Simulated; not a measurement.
# Mo32HS63: results and run times by method

The system is a supercell of composition Mo32HS63 with a charge of +1 per cell. A run at the HSE06 level (96 atoms, 1×1×1 shifted k mesh) took 52 s, on one NVIDIA H100 GPU and 5 threads of an AMD EPYC 7R13 (Zen 3), building on an earlier run. Every run below took under a minute.

Cell: 96 atoms, edges of 12.489, 12.489 and 12.083 Å, angles of 90°, 90° and 120°, 17.00 Å³ per atom. Single points with forces, computed with an electronic-structure code. Settings: no spin polarisation. Hardware for each run: one NVIDIA H100 GPU and 5 threads of an AMD EPYC 7R13 (Zen 3).
- PBE (plane waves to 420 eV with PAW (an earlier set); 2×2×2 shifted mesh; started from an earlier run; also populations and analysis of states): 22 s; gap 0.38 eV, largest force 0.075 eV/Å
- r²SCAN (plane waves to 500 eV with PAW (an earlier set); 1×1×1 shifted mesh): 9.0 s; gap 0.72 eV, largest force 0.208 eV/Å
- HSE06 (plane waves to 420 eV with PAW (an earlier set); 1×1×1 shifted mesh; started from an earlier run; also populations and analysis of states): 52 s; gap 1.18 eV, largest force 0.564 eV/Å

No ratio to PBE is drawn for r²SCAN or HSE06, since the runs differ in settings.

Each time is the wall time of a single run on a host shared with other jobs, which makes it rough. Other jobs may have used the GPU too. The program was a development build of December 2026, and later builds may differ in speed. Gaps lie between the cell's highest filled and lowest empty level on the k mesh. Results belong to these settings; their convergence is not shown here.
